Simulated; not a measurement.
Timings for W18S35Br: PBE, HSE06 and more

The system is a supercell of composition W18S35Br. A run at the HSE06 level (54 atoms, 1×1×1 shifted k mesh) took 2.6 min, on 8 threads of an AMD EPYC 9R45 (Zen 5), building on an earlier run.

Cell: 54 atoms, edges of 9.381, 9.381 and 12.165 Å, angles of 90°, 90° and 120°, 17.17 Å³ per atom. Single points with forces, run with an electronic-structure code. Settings: a 1×1×1 shifted k mesh; spin-polarised; total moment held. Hardware for each run: 8 threads of an AMD EPYC 9R45 (Zen 5).

Method  Basis                         Gap (eV)  Largest force (eV/Å)  Net moment (μB)  Wall time  Notes
PBE     PAW (an earlier set), 550 eV  0.10      0.016                 1.00             10 s
r²SCAN  PAW (an earlier set), 500 eV  0.20      0.315                 1.00             20 s
HSE06   PAW (an earlier set), 420 eV  –         0.547                 –                2.6 min    started from an earlier run; also populations, field gradients and analysis of states

No ratio to PBE is drawn for r²SCAN or HSE06, since the runs differ in settings. At one k point in this cell, the results of HSE06 may be off.

The HSE06 run was launched with:
    dft run input.yaml --threads 8 --pin off --max-ram 18841MiB --backend cpu --events-out ev --progress --plain --runs-dir out

Times are wall-clock times, each measured once on a shared host, where other jobs can slow it. The program was a development build of December 2026, and later builds may differ in speed. With spin, its times can include a search for a lower state. Gaps lie between the cell's highest filled and lowest empty level on the k mesh. The 1×1×1 mesh is coarse, and a denser one would cost more. Results belong to these settings; their convergence is not shown here.
